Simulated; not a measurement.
# The cost of calculations on C2H8N2Sn

C2H8N2Sn (SMILES C[NH][Sn][NH]C) has 13 atoms, and is taken here as neutral and with spin multiplicity 1. A run at the CCSD(T)/def2-SVP level (122 basis functions) took 38 s, on 2 threads of an Arm Neoverse V1. Every run below took under a minute.

Neighbour distances: Sn–N 2.04 to 2.05 Å, C–N 1.44 Å, N–H 1.02 Å, C–H 1.10 to 1.11 Å. Single points, computed with an electronic-structure code. Settings: core potential. Each run used 2 threads of an Arm Neoverse V1.
- MP2 (def2-TZVPP, 286 functions; 8 frozen orbitals): 14 s; energy −403.82052 hartree, correlation energy −1.09956 hartree
- CCSD(T) (def2-SVP, 122 functions; 8 frozen orbitals): 38 s; energy −403.30415 hartree, correlation energy −0.81184 hartree

No cost ratio is given, since the runs differ in settings.

Another geometry was used too. Neighbour distances: Sn–N 2.05 Å, C–N 1.45 Å, N–H 1.01 Å, C–H 1.09 Å. Single point, run with an electronic-structure code. Settings: def2-SVP (122 functions); no search from other starts; core potential. r²SCAN-D4 took 3.9 s on 2 threads of an Arm Neoverse V1. Result: energy −404.65566 hartree, HOMO–LUMO gap 3.25 eV.

The CCSD(T)/def2-SVP run was launched with `dft run input.yaml --threads 2 --pin off --max-ram 5220MiB --events-out events.jsonl --progress --plain --runs-dir runs`.

Each time is the wall time of a single run on a shared host, where other jobs can slow it. The program was a development build of December 2026, and later builds may differ in speed. Unless noted, its times include a search for a lower state from other starts. Results belong to these settings; their convergence is not shown here.
